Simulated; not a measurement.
# Timings for C4H7GeNO: r²SCAN, CCSD(T) and more

C4H7GeNO (SMILES O=[C]1NC=C[CH2][GeH2]1) has 14 atoms, and is taken here as neutral and with spin multiplicity 1. A run at the CCSD(T)/def2-SVP level (151 basis functions) finished in 35 s, on 4 threads of an Arm Neoverse V2. Every run below took under a minute.

Neighbour distances include: Ge–C 1.96 to 1.99 Å, C–O 1.21 Å, C–N 1.37 to 1.40 Å, C–C 1.34 to 1.50 Å. Single points, run with an electronic-structure code. Each one ran with 4 threads of an Arm Neoverse V2.

| Method | Basis | Energy (hartree) | Correlation energy (hartree) | Wall time | Notes |
| --- | --- | --- | --- | --- | --- |
| MP2 | def2-TZVPP (332 functions) | −2361.65110 | −1.33049 | 7.8 s | 15 frozen orbitals |
| CCSD(T) | def2-SVP (151 functions) | −2360.91492 | −1.18276 | 35 s | 15 frozen orbitals |

No cost ratio is given, since the runs differ in settings.

Another geometry was used too. Neighbour distances include: Ge–C 1.98 to 1.99 Å, C–O 1.21 Å, C–N 1.36 to 1.39 Å, C–C 1.33 to 1.50 Å. Single point, computed with an electronic-structure code. Settings: def2-SVP (151 functions); no search from other starts. r²SCAN-D4 took 1.8 s on 4 threads of an Arm Neoverse V2. Result: energy −2362.97004 hartree.

The CCSD(T)/def2-SVP run was launched with `dft run input.yaml --threads 4 --pin off --max-ram 7830MiB --events-out events.jsonl --progress --plain --runs-dir runs`.

Times are wall-clock times, each measured once on a shared host, where other jobs can slow it. The program was a development build of December 2026, and later builds may differ in speed. Unless noted, its times include a search for a lower state from other starts. Results belong to these settings; their convergence is not shown here.
